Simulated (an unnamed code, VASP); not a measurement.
# The cost of calculations on KTlCl3

The system is a crystal of composition KTlCl3. A relaxation of cell and atoms at the r²SCAN+rVV10 level (10 atoms, 4×4×4 k mesh) took 59 s in the unnamed code, on 4 threads of an Arm Neoverse V1.

Starting cell: 10 atoms, space group I4/mcm, edges of 7.575 Å, angles of 120.8°, 120.8° and 88.6°, 30.33 Å³ per atom. Relaxation of cell and atoms, run with the unnamed code. Further output: fields on a grid. Settings: plane waves to 500 eV with PAW; a 4×4×4 k mesh; no spin polarisation. r²SCAN+rVV10 took 59 s on 4 threads of an Arm Neoverse V1. Result: relaxed volume 30.32 Å³/atom, no gap.

Starting cell: 10 atoms, space group I4/mcm, edges of 7.938 Å, angles of 120.2°, 120.2° and 89.7°, 35.29 Å³ per atom. Relaxation of cell and atoms, run with VASP 6.6.1. Settings: plane waves to 500 eV with PAW (Cl, K_sv, Tl_d); a 4×4×4 k mesh; no spin polarisation; PBEsol. Result: relaxed volume 30.31 Å³/atom, no gap.

The r²SCAN+rVV10 run was launched with `dft run input.yaml --threads 4 --pin off --max-ram 4608MiB --backend cpu --events-out ev --progress --plain --runs-dir out`.

Times are wall-clock times, each measured once on a host shared with other jobs, which makes it rough. The unnamed code was a development build of December 2026, and later builds may differ in speed. The results hold for the settings shown, and need not be converged.
